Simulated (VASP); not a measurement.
# Timings for Cs3Ba: LDA and r²SCAN

The system is a crystal of composition Cs3Ba. A relaxation of cell and atoms at the r²SCAN level (4 atoms, 3×3×3 k mesh) took 11 min in VASP, with 1 MPI rank on an Intel Xeon.

Starting cell: 4 atoms, space group Pm-3m, edges of 7.210 Å, angles of 90°, 93.70 Å³ per atom. Relaxations of cell and atoms, computed with VASP 6.6.1. Settings: a 3×3×3 k mesh; no spin polarisation.
- LDA (plane waves to 500 eV with PAW (Ba_sv, Cs_sv)): 3.8 min with 1 MPI rank on an AMD EPYC 7R13 (Zen 3); relaxed volume 81.76 Å³/atom, no gap
- r²SCAN (plane waves to 550 eV with PAW (Ba_sv, Cs_sv)): 11 min with 1 MPI rank on an Intel Xeon; relaxed volume 105.03 Å³/atom, no gap

No ratio is drawn from the two times, since the runs differ in hardware and settings. The time of r²SCAN includes a first relaxation with PBE, which took 74 s.

Each step of the r²SCAN run was launched with `mpirun -np 1 vasp_std > vasp.out`.

Times are wall-clock times, each measured once on a shared host, where other jobs can slow it. The results hold for the settings shown, and need not be converged.
